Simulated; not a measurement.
# The cost of calculations on GaSiH2F2

GaSiH2F2 (SMILES F[SiH2][Ga+][F]) has 6 atoms, and is taken here with a charge of +1 and with spin multiplicity 1. A run at the CCSD(T)/def2-TZVP level (159 basis functions) took 18 s, on 2 threads of an Intel Xeon 6975P-C (Granite Rapids). Every run below took under a minute.

Neighbour distances: Ga–Si 2.50 Å, Ga–F 1.70 Å, Si–F 1.60 Å, Si–H 1.48 Å. Single points, run with an electronic-structure code. Each run used 2 threads of an Intel Xeon 6975P-C (Granite Rapids).
- PBE0 (def2-TZVPD, 195 functions; also forces): 4.2 s; energy −2414.57768 hartree, HOMO–LUMO gap 7.44 eV
- CCSD(T) (def2-TZVP, 159 functions; 16 frozen orbitals): 18 s; energy −2413.00469 hartree, correlation energy −0.84217 hartree

No cost ratio is given, since the runs differ in settings.

Another geometry was used too. Neighbour distances: Ga–Si 2.69 Å, Ga–F 1.74 Å, Si–F 1.58 Å, Si–H 1.46 Å. Single point, computed with an electronic-structure code. Settings: def2-SVP (88 functions); no search from other starts. r²SCAN-D4 took 0.87 s on 2 threads of an Intel Xeon 6975P-C (Granite Rapids). Result: energy −2414.40919 hartree, HOMO–LUMO gap 5.27 eV.

The CCSD(T)/def2-TZVP run was launched with `dft run input.yaml --threads 2 --pin off --max-ram 4350MiB --events-out events.jsonl --progress --plain --runs-dir runs`.

Times are wall-clock times, each measured once on a shared host, where other jobs can slow it. The times of the program are those of a development build of December 2026. Unless noted, its times include a search for a lower state from other starts. The results hold for the settings shown, and need not be converged.
